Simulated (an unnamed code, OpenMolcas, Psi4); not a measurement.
# The cost of calculations on B2H4F2

B2H4F2 (SMILES [BH2-]1[F+][BH2-][F+]1) has 8 atoms, and is taken here as neutral and with spin multiplicity 3, which need not be its ground state. A run at the CCSD(T)/cc-pVDZ level (76 basis functions) needed 30 s in the unnamed code, on 1 thread of an AMD EPYC 9R45 (Zen 5).

Neighbour distances: B–F 1.54 Å, B–H 1.19 Å. Single points, run with the unnamed code. Settings: cc-pVDZ (76 functions); unrestricted. Each run used 1 thread of an AMD EPYC 9R45 (Zen 5).

| Method | Energy (hartree) | Correlation energy (hartree) | Wall time | Notes |
| --- | --- | --- | --- | --- |
| PBE | −251.32081 | – | 4.5 s |  |
| SVWN5 | −249.74210 | – | 2.2 s |  |
| r²SCAN | −251.47147 | – | 8.4 s |  |
| HF | −250.30850 | – | 3.6 s |  |
| HSE06 | −251.29995 | – | 7.5 s |  |
| PBE0 | −251.31096 | – | 6.9 s |  |
| ωB97M-V | −251.47140 | – | 39 s |  |
| B2PLYP | −251.34598 | – | 5.7 s | 4 frozen orbitals |
| MP2 | −250.88907 | −0.58057 | 2.9 s | 4 frozen orbitals |
| RPA@PBE | −251.21872 | −0.98691 | 7.5 s | 4 frozen orbitals |
| CCSD(T) | −250.94142 | −0.63292 | 30 s | 4 frozen orbitals |

No ratio to PBE is drawn for the higher levels, because of different settings or searches for a lower state. MP2 gives 92 % of the correlation energy of CCSD(T).

The geometry is the same as above. Single points, run with Psi4 1.11. Settings: cc-pVDZ (76 functions); unrestricted.

| Method | Energy (hartree) | Correlation energy (hartree) | Notes |
| --- | --- | --- | --- |
| PBE | −251.32081 | – | also forces |
| r²SCAN | −251.47147 | – | also forces |
| HF | −250.26743 | – | also forces |
| PBE0 | −251.31096 | – |  |
| B2PLYP | −251.35350 | – | 4 frozen orbitals; density fitting for correlation |
| MP2 | −250.90182 | −0.63439 | 4 frozen orbitals |
| MP3 | −250.91262 | −0.64519 | 4 frozen orbitals |
| CCSD | −250.92057 | −0.65314 | 4 frozen orbitals |

MP2 gives 97 % of the correlation energy of CCSD.

The geometry is the same as above. Single points, run with OpenMolcas 26.06. Settings: cc-pVDZ (76 functions). Hardware for each run: 1 thread of an Intel Xeon 6975P-C (Granite Rapids).

| Method | Energy (hartree) | Notes |
| --- | --- | --- |
| PBE | −251.32081 | unrestricted |
| r²SCAN | −251.47147 | unrestricted |
| HF | −250.26743 | unrestricted |
| PBE0 | −251.31096 | unrestricted |
| CCSD(T) | −250.94583 | 4 frozen orbitals; restricted open-shell |

The CCSD(T) (unnamed code) run was launched with `dft run in.yaml --threads 1 --pin off --max-ram 3480MiB --events-out events.jsonl --progress --plain --runs-dir runs`.

Times are wall-clock times, each measured once on a host shared with other jobs, which makes it rough. The times of the unnamed code are those of a development build of December 2026. Unless noted, its times include a search for a lower state from other starts. The results hold for the settings shown, and need not be converged.
